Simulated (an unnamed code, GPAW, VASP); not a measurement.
# MnSe: results and run times by method

The system is a crystal of composition MnSe. A run at the HSE06 level (2 atoms, 6×6×6 k mesh) finished in 43 s in the unnamed code, on one NVIDIA H100 GPU and 2 threads of an AMD EPYC 7R13 (Zen 3).

Cell: 2 atoms, space group F-43m, edges of 4.115 Å, angles of 60°, 24.64 Å³ per atom. Single points with forces and stress, computed with the unnamed code. Settings: spin-polarised.

| Method | Basis | k mesh | Gap (eV) | Pressure (GPa) | Net moment (μB) | Wall time | Hardware | Notes |
| --- | --- | --- | --- | --- | --- | --- | --- | --- |
| PBE | PAW, 420 eV | 12×12×12 | none | −15.2 | 0.00 | 10 s | 1 thread, Arm Neoverse V1 | total moment held |
| PBEsol | PAW, 420 eV | 16×16×16 | none | −0.3 | 4.87 | 47 s | 1 thread, Arm Neoverse V1 | also populations and fields on a grid |
| r²SCAN | PAW, 500 eV | 7×7×7 | 0.57 | 3.3 | 5.00 | 11 s | 2 threads, Arm Neoverse V2 | also fields on a grid |
| HSE06 | PAW, 420 eV | 6×6×6 | 1.54 | 4.4 | 5.00 | 43 s | 1 × NVIDIA H100 + 2 threads, AMD EPYC 7R13 (Zen 3) |  |
| PBE0 | PAW, 420 eV | 6×6×6 | 2.23 | 4.4 | 5.00 | 37 s | 1 × NVIDIA H100 + 2 threads, AMD EPYC 7R13 (Zen 3) |  |

No ratio to PBE is drawn for r²SCAN, HSE06 or PBE0, since the runs differ in hardware and settings.

The starting cell is the same as above. Relaxations of cell and atoms, run with VASP 6.6.1. Further output: populations. Settings: spin-polarised.

| Method | Basis | k mesh | Relaxed volume (Å³/atom) | Gap (eV) | Net moment (μB) |
| --- | --- | --- | --- | --- | --- |
| PBEsol | PAW (Mn_pv, Se), 500 eV | 14×14×14 | 24.39 | none | 4.81 |
| r²SCAN | PAW (Mn_pv, Se), 550 eV | 10×10×10 | 26.03 | 0.83 | 5.00 |

The cell is the same as at the start above. Single points, computed with GPAW 26.7.0. Settings: spin-polarised.

| Method | Basis | k mesh | Gap (eV) | Pressure (GPa) | Net moment (μB) | Notes |
| --- | --- | --- | --- | --- | --- | --- |
| PBE | PAW, 600 eV | 6×6×6 | none | 2.4 | 4.85 | also stress |
| r²SCAN | PAW, 600 eV | 6×6×6 | 0.44 | 3.5 | 5.00 | also stress |
| PBE0 | PAW, 500 eV | 3×3×3 | 2.32 | – | 5.00 |  |

No ratio to PBE is drawn for r²SCAN or PBE0, since the runs differ in hardware or settings. r²SCAN gives a gap of 0.44 eV where PBE gives none.

The PBE0 (GPAW) run was launched with `OMP_NUM_THREADS=1 mpirun -n 4 gpaw python run.py`.

Each time is the wall time of a single run on a host shared with other jobs, which makes it rough. Other jobs may have used the GPU too. The times of the unnamed code are those of a development build of December 2026. With spin, its times can include a search for a lower state. Gaps are read on the k mesh, which can miss the band edges. Some runs may not have reached the lowest state. Results belong to these settings; their convergence is not shown here.
